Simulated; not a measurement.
# Si9NH15 at 10 levels of theory: results, times and hardware

Si9NH15 has 25 atoms, and is taken here as neutral and with spin multiplicity 1. A run at the MP2/def2-QZVPP level (1091 basis functions) took 27 s, on one NVIDIA H100 GPU and 4 threads of an AMD EPYC 7R13 (Zen 3).

Neighbour distances: Si–Si 2.35 to 2.40 Å, Si–N 1.74 Å, Si–H 1.50 Å, N–H 1.02 Å. Single points, run with an electronic-structure code. Each one ran with one NVIDIA H100 GPU and 4 threads of an AMD EPYC 7R13 (Zen 3).

| Method | Basis | Energy (hartree) | Dipole (D) | Wall time | Notes |
| --- | --- | --- | --- | --- | --- |
| LDA | def2-TZVPP | −2658.47206 | 1.73 | 8.9 s | also forces |
| PBE-D4 | def2-TZVPP | −2668.03845 | 1.75 | 6.8 s | also forces |
| B97M-V | def2-TZVPP | −2668.75753 | 1.86 | 9.8 s | also forces |
| r²SCAN-D4 | def2-TZVPP | −2669.16218 | 1.75 | 14 s | also forces |
| B3LYP-D4 | def2-TZVPP | −2669.65412 | 1.70 | 6.9 s | also forces |
| PBE0-D4 | def2-TZVPP | −2668.30182 | 1.69 | 5.2 s | also forces |
| ωB97M-V | def2-TZVPP | −2669.16496 | 1.70 | 14 s | also forces |
| PBE-QIDH | def2-TZVPP | −2667.47650 | – | 8.5 s |  |
| MP2 | def2-QZVPP (1091 functions) | −2665.23269 | – | 27 s |  |
| CCSD(T) | def2-TZVPP | −2665.27028 | – | 2.6 min |  |

No ratio to PBE-D4/def2-TZVPP is drawn for the higher levels, because of different settings or a GPU on a shared host. A busy host probably lengthened the run of r²SCAN-D4/def2-TZVPP.

Each time is the wall time of a single run on a host shared with other jobs, which makes it rough. Other jobs may have used the GPU too. The program was a development build of December 2026, and later builds may differ in speed. Unless noted, its times include a search for a lower state from other starts. Results belong to these settings; their convergence is not shown here.
